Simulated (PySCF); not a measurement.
Timings for GdNH3Cl3: M06-L and ωB97X

GdNH3Cl3 has 8 atoms, and is taken here with a charge of −1 and with spin multiplicity 1. A run at the ωB97X level (114 basis functions) finished in 14 s in PySCF, on 2 threads of an Arm Neoverse V1, building on an earlier run. Every run below took under a minute.

Neighbour distances: Gd–Cl 2.73 Å, Gd–N 2.67 Å, N–H 1.02 Å. Single points with forces, run with PySCF 2.14.0. Settings: Gd lcecp-0-SVP with ECP54, Cl def2-SVP, N def2-SVP, H def2-SVP (114 functions); density fitting; 8 f electrons in the core, outside the multiplicity; started from an earlier run. Each run used 2 threads of an Arm Neoverse V1.

Method  Energy (hartree)  HOMO–LUMO gap (eV)  Wall time
M06-L   −1466.96346       4.96                13 s
ωB97X   −1466.94025       9.87                14 s

No cost ratio is given, because of a start from an earlier run.

The ωB97X run was launched with:
    OMP_NUM_THREADS=2 python run.py

Times are wall-clock times, each measured once on a host shared with other jobs, which makes it rough. The results hold for the settings shown, and need not be converged.
